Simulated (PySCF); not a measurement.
# C7H15AlO: results and run times by method

C7H15AlO (SMILES C=CCC1CCC[O+]1[AlH3-]) has 24 atoms, and is taken here as neutral and with spin multiplicity 1. An NMR calculation at the PBE0/pcSseg-1 level (235 basis functions) took 39 s in PySCF, on 1 thread of an Arm Neoverse V2. Every run below took under a minute.

Neighbour distances include: Al–O 1.99 Å, C–O 1.44 to 1.46 Å, C–C 1.33 to 1.53 Å, Al–H 1.61 Å. NMR calculations, run with PySCF 2.14.0 (with in-house routines). Settings: pcSseg-1 (235 functions); density fitting. Hardware for each run: 1 thread of an Arm Neoverse V2.

| Method | Mean C shielding (ppm) | Mean H shielding (ppm) | HOMO–LUMO gap (eV) | Wall time | Notes |
| --- | --- | --- | --- | --- | --- |
| PBE0 | 107.1 | 27.61 | 7.57 | 39 s | continuum solvent, water |
| WP04 | 94.7 | 28.25 | 6.30 | 51 s |  |

No ratio is drawn from the two times, since the runs differ in settings.

Times are wall-clock times, each measured once on a host shared with other jobs, which makes it rough. Results belong to these settings; their convergence is not shown here.
